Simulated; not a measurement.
# GaPH3F3 at 3 levels of theory: results, times and hardware

GaPH3F3 (SMILES F[PH2+][GaH-]([F])[F]) has 8 atoms, and is taken here as neutral and with spin multiplicity 1. A run at the CCSD(T)/def2-SVP level (107 basis functions) finished in 6.0 s, on 2 threads of an AMD EPYC 9R45 (Zen 5). Every run below took under ten seconds.

Neighbour distances include: Ga–P 2.47 Å, Ga–F 1.76 to 1.82 Å, P–F 1.61 Å, Ga–H 1.55 Å. Single points, computed with an electronic-structure code. Hardware for each run: 2 threads of an AMD EPYC 9R45 (Zen 5).

| Method | Basis | Energy (hartree) | Correlation energy (hartree) | Wall time | Notes |
| --- | --- | --- | --- | --- | --- |
| MP2 | def2-TZVPP (225 functions) | −2565.45255 | −1.14557 | 2.4 s | 17 frozen orbitals |
| CCSD(T) | def2-SVP (107 functions) | −2564.48018 | −0.93595 | 6.0 s | 17 frozen orbitals |

No ratio is drawn from the two times, since the runs differ in settings.

Another geometry was used too. Neighbour distances include: Ga–P 2.66 Å, Ga–F 1.75 Å, P–F 1.61 Å, Ga–H 1.50 Å. Single point, run with an electronic-structure code. Settings: def2-SVP (107 functions); no search from other starts. r²SCAN-D4 took 0.76 s on 2 threads of an AMD EPYC 9R45 (Zen 5). Result: energy −2566.87431 hartree, HOMO–LUMO gap 5.35 eV.

The CCSD(T)/def2-SVP run was launched with `dft run input.yaml --threads 2 --pin off --max-ram 5220MiB --events-out events.jsonl --progress --plain --runs-dir runs`.

Each time is the wall time of a single run on a host shared with other jobs, which makes it rough. The times of the program are those of a development build of December 2026. Unless noted, its times include a search for a lower state from other starts. The results hold for the settings shown, and need not be converged.
